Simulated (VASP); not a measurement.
# NaZn11S12 at 2 levels of theory: results, times and hardware

The system is a supercell of composition NaZn11S12 with a charge of −1 per cell. A run at the r²SCAN level (24 atoms, 3×3×2 k mesh) took 23 min in VASP, with 1 MPI rank on an AMD EPYC (Zen 5).

Cell: 24 atoms, edges of 6.621, 6.621 and 12.520 Å, angles of 90°, 90° and 120°, 19.81 Å³ per atom. Single points with forces and stress, run with VASP 6.6.1. Settings: a 3×3×2 k mesh; no spin polarisation.

| Method | Basis | Largest force (eV/Å) | Wall time | Hardware | Notes |
| --- | --- | --- | --- | --- | --- |
| PBE | PAW (Na_pv, S, Zn), 520 eV | 0.018 | 26 min | 1 MPI rank, Intel Xeon Platinum 8259CL (Cascade Lake) |  |
| r²SCAN | PAW (Na_pv, S, Zn), 440 eV | 0.074 | 23 min | 1 MPI rank, AMD EPYC (Zen 5) | also field gradients |

No cost ratio is given, since the runs differ in hardware and settings. The time of r²SCAN includes a first step with PBE, which took 6.5 min.

Each step of the r²SCAN run was launched with `mpirun -np 1 vasp_std > vasp.out`.

Times are wall-clock times, each measured once on a shared host, where other jobs can slow it. Results belong to these settings; their convergence is not shown here.
